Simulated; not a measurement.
# CrGe: results and run times by method

The system is a crystal of composition CrGe. A run at the r²SCAN level (4 atoms, 12×12×6 k mesh) took 24 s, on 1 thread of an AMD EPYC 9R45 (Zen 5). Every run below took under a minute.

Starting cell: 4 atoms, space group P6_3/mmc, edges of 3.384, 3.384 and 5.529 Å, angles of 90°, 90° and 120°, 13.71 Å³ per atom. Relaxation of cell and atoms, run with an electronic-structure code. Further output: populations. Settings: plane waves to 420 eV with PAW; a 7×7×4 k mesh; spin-polarised. PBE took 14 s on 1 thread of an AMD EPYC 9R45 (Zen 5). Result: relaxed volume 15.50 Å³/atom, no gap, net moment 3.80 μB.

Another cell: 4 atoms, space group P6_3/mmc, edges of 3.418, 3.418 and 6.139 Å, angles of 90°, 90° and 120°, 15.52 Å³ per atom. Single point with forces, stress and populations, run with an electronic-structure code. Settings: plane waves to 500 eV with PAW; a 12×12×6 k mesh; spin-polarised. r²SCAN took 24 s on 1 thread of an AMD EPYC 9R45 (Zen 5). Result: no gap, pressure 0.5 GPa, net moment 4.30 μB.

The r²SCAN run was launched with `dft run input.yaml --threads 1 --pin off --max-ram 2560MiB --backend cpu --events-out ev --progress --plain --runs-dir out`.

Times are wall-clock times, each measured once on a host shared with other jobs, which makes it rough. The program was a development build of December 2026, and later builds may differ in speed. With spin, its times can include a search for a lower state. Some runs may not have reached the lowest state. The results hold for the settings shown, and need not be converged.
